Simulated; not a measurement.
# The cost of calculations on C4H9Al

C4H9Al has 14 atoms, and is taken here with a charge of −1 and with spin multiplicity 2. A run at the PBE0/cc-pVTZ level (280 basis functions) finished in 17 s, on 4 threads of an Arm Neoverse V2.

Neighbour distances: Al–C 1.95 to 1.96 Å, C–C 1.34 Å, C–H 1.09 to 1.10 Å. Single points, run with an electronic-structure code. Settings: cc-pVTZ (280 functions); unrestricted. Hardware for each run: 4 threads of an Arm Neoverse V2.

| Method | Energy (hartree) | Wall time | Notes |
| --- | --- | --- | --- |
| B97 | −400.21711 | 13 s | also forces |
| PBE0 | −399.98798 | 17 s |  |

No cost ratio is given, since the runs differ in settings.

The PBE0 run was launched with `dft run in.yaml --threads 4 --pin off --events-out ev --progress --plain --max-ram 10444MiB`.

Times are wall-clock times, each measured once on a host shared with other jobs, which makes it rough. The program was a development build of December 2026, and later builds may differ in speed. Unless noted, its times include a search for a lower state from other starts. The results hold for the settings shown, and need not be converged.
